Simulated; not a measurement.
# How long does PBE0 take for CuH4O2Cl2?

CuH4O2Cl2 has 9 atoms, and is taken here with a charge of −1 and with spin multiplicity 1. A run at the PBE0-D4/def2-TZVPD level (256 basis functions) took 5.5 s, on 4 threads of an Arm Neoverse V1. Every run below took under ten seconds.

Neighbour distances: Cu–Cl 2.23 Å, Cu–O 2.09 Å, O–H 0.98 to 1.00 Å. Single points, computed with an electronic-structure code. Settings: def2-TZVPD (256 functions); no search from other starts. Hardware for each run: 4 threads of an Arm Neoverse V1.
- PBE-D4 (started from an earlier run): 3.2 s; energy −2713.29540 hartree, HOMO–LUMO gap 0.96 eV
- HF (started from an earlier run): 4.2 s; energy −2710.22431 hartree, HOMO–LUMO gap 8.63 eV
- PBE0-D4: 5.5 s; energy −2713.36031 hartree, HOMO–LUMO gap 3.07 eV

No ratio to PBE-D4 is drawn for PBE0-D4, since the runs differ in settings. The highest filled level lies above zero in at least one run, where the extra charge is then held only by the finite basis.

The PBE0-D4 run was launched with `dft run in.yaml --threads 4 --pin off --events-out ev --progress --plain --max-ram 4787MiB`.

Times are wall-clock times, each measured once on a host shared with other jobs, which makes it rough. The program was a development build of December 2026, and later builds may differ in speed. Results belong to these settings; their convergence is not shown here.
